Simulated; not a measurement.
# Timings for Be3Rh: PBE and r²SCAN

The system is a crystal of composition Be3Rh. A relaxation of cell and atoms at the r²SCAN level (4 atoms, 6×6×6 k mesh) needed 5.5 s, on 1 thread of an Arm Neoverse V2. Every run below took under ten seconds.

Starting cell: 4 atoms, space group Fm-3m, edges of 3.842 Å, angles of 60°, 10.03 Å³ per atom. Relaxations of cell and atoms, run with an electronic-structure code. Settings: a 6×6×6 k mesh; no spin polarisation.
- PBE (plane waves to 420 eV with PAW): 2.6 s on 1 thread of an Intel Xeon Platinum 8375C (Ice Lake); relaxed volume 9.59 Å³/atom, no gap
- r²SCAN (plane waves to 500 eV with PAW): 5.5 s on 1 thread of an Arm Neoverse V2; relaxed volume 9.47 Å³/atom, no gap

No cost ratio is given, since the runs differ in hardware and settings.

The r²SCAN run was launched with `dft run input.yaml --threads 1 --pin off --max-ram 3072MiB --backend cpu --events-out ev --progress --plain --runs-dir out`.

Each time is the wall time of a single run on a host shared with other jobs, which makes it rough. The times of the program are those of a development build of December 2026. Results belong to these settings; their convergence is not shown here.
